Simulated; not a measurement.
# Timings for GaGeNH2F2: HF and r²SCAN

GaGeNH2F2 has 7 atoms, and is taken here as neutral and with spin multiplicity 1. A run at the r²SCAN-D4/def2-SVP level (116 basis functions) took 2.2 s, on 2 threads of an Intel Xeon Platinum 8259CL (Cascade Lake).

Neighbour distances: Ge–F 2.03 Å, Ga–F 1.99 Å, Ge–N 1.81 Å, N–H 1.01 Å. No bond of normal length joins GeNH2F and GaF, which come within 2.35 Å. Single points, computed with an electronic-structure code. Hardware for each run: 2 threads of an Intel Xeon Platinum 8259CL (Cascade Lake).

| Method | Basis | Energy (hartree) | HOMO–LUMO gap (eV) | Wall time | Notes |
| --- | --- | --- | --- | --- | --- |
| r²SCAN-D4 | def2-SVP (116 functions) | −4256.78327 | 4.66 | 2.2 s | no search from other starts |
| HF | STO-3G (53 functions) | −4203.56119 | – | 2.4 s |  |

No ratio is drawn from the two times, since the runs differ in settings.

The r²SCAN-D4/def2-SVP run was launched with `dft run input.yaml --threads 2 --pin off --max-ram 4350MiB --events-out events.jsonl --progress --plain --runs-dir runs`.

Times are wall-clock times, each measured once on a host shared with other jobs, which makes it rough. The times of the program are those of a development build of December 2026. Unless noted, its times include a search for a lower state from other starts. Results belong to these settings; their convergence is not shown here.
